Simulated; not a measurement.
# C4H12B2 at 3 levels of theory: results, times and hardware

C4H12B2 (SMILES BC(BC)CC) has 18 atoms, and is taken here as neutral and with spin multiplicity 1. A run at the CCSD(T)/def2-SVP level (144 basis functions) finished in 6.3 s, on 4 threads of an AMD EPYC 9R45 (Zen 5). Every run below took under ten seconds.

Neighbour distances: C–C 1.52 to 1.53 Å, B–C 1.55 to 1.58 Å, C–H 1.10 to 1.12 Å, B–H 1.21 to 1.22 Å. Single points, run with an electronic-structure code. Each run used 4 threads of an AMD EPYC 9R45 (Zen 5).

| Method | Basis | Energy (hartree) | Correlation energy (hartree) | Wall time | Notes |
| --- | --- | --- | --- | --- | --- |
| MP2 | def2-TZVPP (354 functions) | −208.79067 | −0.90888 | 2.6 s | 6 frozen orbitals |
| CCSD(T) | def2-SVP (144 functions) | −208.51531 | −0.85517 | 6.3 s | 6 frozen orbitals |

No cost ratio is given, since the runs differ in settings.

Another geometry was used too. Neighbour distances: C–C 1.53 to 1.54 Å, B–C 1.57 to 1.58 Å, C–H 1.09 to 1.10 Å, B–H 1.17 Å. Single point, run with an electronic-structure code. Settings: def2-SVP (144 functions); no search from other starts. r²SCAN-D4 took 0.62 s on 4 threads of an AMD EPYC 9R45 (Zen 5). Result: energy −209.02347 hartree.

The CCSD(T)/def2-SVP run was launched with `dft run input.yaml --threads 4 --pin off --max-ram 7830MiB --events-out events.jsonl --progress --plain --runs-dir runs`.

Each time is the wall time of a single run on a host shared with other jobs, which makes it rough. The times of the program are those of a development build of December 2026. Unless noted, its times include a search for a lower state from other starts. Results belong to these settings; their convergence is not shown here.
